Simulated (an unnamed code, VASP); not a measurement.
# Mg3Zn5O8 at 2 levels of theory: results, times and hardware

The system is a periodic cell of composition Mg3Zn5O8. A run at the HSE06 level (64 atoms, 1×1×1 k mesh) finished in 16 min in VASP, on one NVIDIA H100 GPU and 4 MPI ranks on an AMD EPYC 7R13 (Zen 3).

Cell: 64 atoms, space group Pm, edges of 8.494 Å, angles of 90°, 9.58 Å³ per atom. Single point with forces and stress, run with VASP 6.6.1. Settings: plane waves to 520 eV with PAW (Mg, O, Zn); a 1×1×1 k mesh; no spin polarisation. HSE06 (PRECFOCK = Fast) took 16 min on one NVIDIA H100 GPU and 4 MPI ranks on an AMD EPYC 7R13 (Zen 3). Result: gap 3.53 eV, pressure 0.9 GPa, largest force 0.171 eV/Å.

The time of HSE06 includes a first step with PBE, which took 3.9 min. A busy host probably lengthened the run of HSE06.

Starting cell: 64 atoms, edges of 8.492 Å, angles of 90°, 9.57 Å³ per atom. Relaxation of the atoms and part of the cell, run with the unnamed code. Further output: populations. Settings: plane waves to 420 eV with PAW; a 1×1×1 shifted k mesh; no spin polarisation; symmetry off; PBEsol. Result: relaxed volume 9.58 Å³/atom, gap 3.02 eV.

Each step of the HSE06 run was launched with `mpirun -np 4 vasp_gam > vasp.out`.

Times are wall-clock times, each measured once on a shared host, where other jobs can slow it. Other jobs may have used the GPU too. Gaps are read on the k mesh, which can miss the band edges. The 1×1×1 mesh is coarse, and a denser one would cost more. Results belong to these settings; their convergence is not shown here.
